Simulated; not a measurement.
# Timings for ReRh3: PBE and r²SCAN

The system is a crystal of composition ReRh3. A relaxation of cell and atoms at the r²SCAN level (4 atoms, 12×12×12 k mesh) finished in 94 s, on 1 thread of a virtual AMD Turin (Zen 5). Every run below took under five minutes.

Starting cell: 4 atoms, space group Pm-3m, edges of 3.807 Å, angles of 90°, 13.79 Å³ per atom. Relaxations of cell and atoms, computed with an electronic-structure code. Settings: no spin polarisation.

| Method | Basis | k mesh | Relaxed volume (Å³/atom) | Gap (eV) | Wall time | Hardware |
| --- | --- | --- | --- | --- | --- | --- |
| PBE | PAW, 420 eV | 4×4×4 | 14.15 | none | 12 s | 1 thread, Arm Neoverse N1 |
| r²SCAN | PAW, 500 eV | 12×12×12 | 13.87 | none | 94 s | 1 thread, virtual AMD Turin (Zen 5) |

No ratio is drawn from the two times, since the runs differ in hardware and settings.

The r²SCAN run was launched with `dft run input.yaml --threads 1 --pin off --max-ram 3072MiB --backend cpu --events-out ev --progress --plain --runs-dir out`.

Each time is the wall time of a single run on a host shared with other jobs, which makes it rough. The times of the program are those of a development build of December 2026. Results belong to these settings; their convergence is not shown here.
